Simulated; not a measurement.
# What HF and r²SCAN cost for C2H3CaCl

C2H3CaCl has 7 atoms, and is taken here as neutral and with spin multiplicity 1. A run at the r²SCAN-D4/def2-SVP level (85 basis functions) finished in 1.9 s, on 2 threads of an Arm Neoverse V2. Every run below took under ten seconds.

Neighbour distances include: Ca–Cl 2.81 Å, Ca–C 2.43 to 2.91 Å, C–Cl 1.73 Å, C–C 1.40 Å. Single points, computed with an electronic-structure code. Each one ran with 2 threads of an Arm Neoverse V2.

| Method | Basis | Energy (hartree) | Wall time | Notes |
| --- | --- | --- | --- | --- |
| r²SCAN-D4 | def2-SVP (85 functions) | −1215.32617 | 1.9 s | no search from other starts |
| HF | STO-3G (35 functions) | −1200.98334 | 0.14 s |  |

No ratio is drawn from the two times, since the runs differ in settings.

The r²SCAN-D4/def2-SVP run was launched with `dft run input.yaml --threads 2 --pin off --max-ram 4350MiB --events-out events.jsonl --progress --plain --runs-dir runs`.

Each time is the wall time of a single run on a shared host, where other jobs can slow it. The times of the program are those of a development build of December 2026. Unless noted, its times include a search for a lower state from other starts. The results hold for the settings shown, and need not be converged.
